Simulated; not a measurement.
# C4H4FNS2: results and run times by method

C4H4FNS2 (SMILES CSc1csnc1F) has 12 atoms, and is taken here as neutral and with spin multiplicity 1. A run at the CCSD(T)/def2-SVP level (140 basis functions) finished in 8.1 s, on 4 threads of an AMD EPYC 9R45 (Zen 5). Every run below took under ten seconds.

Neighbour distances include: N–S 1.66 Å, C–S 1.71 to 1.81 Å, C–F 1.32 Å, C–N 1.29 Å. Single points, computed with an electronic-structure code. Each run used 4 threads of an AMD EPYC 9R45 (Zen 5).
- MP2 (def2-TZVPP, 326 functions; 16 frozen orbitals): 3.6 s; energy −1104.29664 hartree, correlation energy −1.43228 hartree
- CCSD(T) (def2-SVP, 140 functions; 16 frozen orbitals): 8.1 s; energy −1103.43934 hartree, correlation energy −1.22469 hartree

No cost ratio is given, since the runs differ in settings.

Another geometry was used too. Neighbour distances include: N–S 1.62 Å, C–S 1.71 to 1.82 Å, C–F 1.33 Å, C–N 1.30 Å. Single point, computed with an electronic-structure code. Settings: def2-SVP (140 functions); no search from other starts. r²SCAN-D4 took 0.64 s on 4 threads of an AMD EPYC 9R45 (Zen 5). Result: energy −1105.09270 hartree.

The CCSD(T)/def2-SVP run was launched with `dft run input.yaml --threads 4 --pin off --max-ram 7830MiB --events-out events.jsonl --progress --plain --runs-dir runs`.

Times are wall-clock times, each measured once on a shared host, where other jobs can slow it. The times of the program are those of a development build of December 2026. Unless noted, its times include a search for a lower state from other starts. Results belong to these settings; their convergence is not shown here.
